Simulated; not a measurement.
Timings for C2H8AlClSi: r²SCAN, CCSD(T) and more

C2H8AlClSi (SMILES [CH3][AlH-]1[Cl+][CH]1[SiH3]) has 13 atoms, and is taken here as neutral and with spin multiplicity 1. A run at the CCSD(T)/def2-SVP level (122 basis functions) needed 15 s, on 2 threads of an Intel Xeon Platinum 8259CL (Cascade Lake). Every run below took under a minute.

Neighbour distances include: Al–Cl 2.51 Å, C–Cl 1.90 Å, Si–C 1.89 Å, Al–C 1.96 to 1.99 Å. Single points, computed with an electronic-structure code. Hardware for each run: 2 threads of an Intel Xeon Platinum 8259CL (Cascade Lake).

Method   Basis                       Energy (hartree)  Correlation energy (hartree)  Wall time  Notes
MP2      def2-TZVPP (300 functions)  −1071.55410       −0.75157                      11 s       17 frozen orbitals
CCSD(T)  def2-SVP (122 functions)    −1071.04864       −0.67821                      15 s       17 frozen orbitals

No cost ratio is given, since the runs differ in settings.

Another geometry was used too. Neighbour distances include: Al–Cl 2.24 Å, C–Cl 1.87 Å, Si–C 1.90 Å, Al–C 1.98 to 2.02 Å. Single point, run with an electronic-structure code. Settings: def2-SVP (122 functions); no search from other starts. r²SCAN-D4 took 2.4 s on 2 threads of an Intel Xeon Platinum 8259CL (Cascade Lake). Result: energy −1072.63197 hartree, HOMO–LUMO gap 5.52 eV.

The CCSD(T)/def2-SVP run was launched with:
    dft run input.yaml --threads 2 --pin off --max-ram 5220MiB --events-out events.jsonl --progress --plain --runs-dir runs

Each time is the wall time of a single run on a host shared with other jobs, which makes it rough. The times of the program are those of a development build of December 2026. Unless noted, its times include a search for a lower state from other starts. The results hold for the settings shown, and need not be converged.
